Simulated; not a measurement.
# How long does r²SCAN take for La2AlGe?

The system is a crystal of composition La2AlGe. A relaxation of cell and atoms at the r²SCAN level (4 atoms, 8×8×8 k mesh) finished in 25 s, on 8 threads of an Intel Xeon 6975P-C (Granite Rapids).

Starting cell: 4 atoms, space group Amm2, edges of 4.213, 6.266 and 6.266 Å, angles of 43.4°, 90° and 90°, 28.41 Å³ per atom. Relaxations of cell and atoms, run with an electronic-structure code. Settings: an 8×8×8 k mesh; no spin polarisation.

| Method | Basis | Relaxed volume (Å³/atom) | Gap (eV) | Wall time | Hardware | Notes |
| --- | --- | --- | --- | --- | --- | --- |
| PBE | PAW, 420 eV | 27.98 | none | 34 s | 8 threads, Arm Neoverse N1 |  |
| PBEsol | PAW, 420 eV | 26.79 | none | 35 s | 8 threads, Arm Neoverse V1 | also fields on a grid |
| r²SCAN | PAW, 500 eV | 28.05 | none | 25 s | 8 threads, Intel Xeon 6975P-C (Granite Rapids) |  |

No ratio to PBE is drawn for r²SCAN, since the runs differ in hardware and settings.

The r²SCAN run was launched with `dft run input.yaml --threads 8 --pin off --max-ram 14336MiB --backend cpu --events-out ev --progress --plain --runs-dir out`.

Each time is the wall time of a single run on a host shared with other jobs, which makes it rough. The program was a development build of December 2026, and later builds may differ in speed. The results hold for the settings shown, and need not be converged.
